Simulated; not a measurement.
How long does CCSD(T) take for C2H6GeS2?

C2H6GeS2 has 11 atoms, and is taken here with a charge of +1 and with spin multiplicity 2. A run at the CCSD(T)/def2-TZVPP level (278 basis functions) took 48 s, on one NVIDIA H100 GPU and 2 threads of an AMD EPYC 7R13 (Zen 3).

Neighbour distances: Ge–S 2.22 Å, C–S 1.81 Å, C–H 1.09 Å. Single points, computed with an electronic-structure code. Settings: unrestricted. Hardware for each run: one NVIDIA H100 GPU and 2 threads of an AMD EPYC 7R13 (Zen 3).

Method     Basis                       Energy (hartree)  Correlation energy (hartree)  Wall time  Notes
PBE-D4     def2-TZVPP (278 functions)  −2952.25842       –                             10 s
r²SCAN-D4  def2-TZVPP (278 functions)  −2952.89616       –                             19 s
B3LYP-D4   def2-TZVPP (278 functions)  −2953.10830       –                             19 s
PBE0-D4    def2-TZVPP (278 functions)  −2952.37427       –                             24 s
ωB97M-V    def2-TZVPP (278 functions)  −2952.78885       –                             29 s
B2PLYP     def2-TZVPP (278 functions)  −2952.30071       –                             43 s       21 frozen orbitals
MP2        def2-QZVPP (523 functions)  −2950.74783       −1.21463                      44 s       21 frozen orbitals
CCSD(T)    def2-TZVPP (278 functions)  −2950.46967       −1.00461                      48 s       21 frozen orbitals

No ratio to PBE-D4/def2-TZVPP is drawn for the higher levels, because of different settings or searches for a lower state.

The CCSD(T)/def2-TZVPP run was launched with:
    dft run in.yaml --threads 2 --pin off --events-out ev --progress --plain --max-ram 32768MiB --backend cuda --devices 0, --max-vram 18GiB

Times are wall-clock times, each measured once on a host shared with other jobs, which makes it rough. Other jobs may have used the GPU too. The times of the program are those of a development build of December 2026. Unless noted, its times include a search for a lower state from other starts. Results belong to these settings; their convergence is not shown here.
